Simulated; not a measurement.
# Timings for ZnSiNH5: HF and r²SCAN

ZnSiNH5 (SMILES [SiH2]=[NH+][ZnH2-]) has 8 atoms, and is taken here as neutral and with spin multiplicity 1. A run at the r²SCAN-D4/def2-SVP level (88 basis functions) finished in 3.6 s, on 2 threads of an AMD EPYC (Zen 3). Every run below took under ten seconds.

Neighbour distances include: Zn–N 2.28 Å, Si–N 1.62 Å, Zn–H 1.51 Å, Si–H 1.45 to 1.46 Å. Single points, computed with an electronic-structure code. Each run used 2 threads of an AMD EPYC (Zen 3).
- r²SCAN-D4 (def2-SVP, 88 functions; no search from other starts): 3.6 s; energy −2126.10785 hartree
- HF (STO-3G, 37 functions): 7.2 s; energy −2099.33981 hartree

No ratio is drawn from the two times, since the runs differ in settings.

The r²SCAN-D4/def2-SVP run was launched with `dft run input.yaml --threads 2 --pin off --max-ram 4350MiB --events-out events.jsonl --progress --plain --runs-dir runs`.

Times are wall-clock times, each measured once on a host shared with other jobs, which makes it rough. The program was a development build of December 2026, and later builds may differ in speed. Unless noted, its times include a search for a lower state from other starts. Results belong to these settings; their convergence is not shown here.
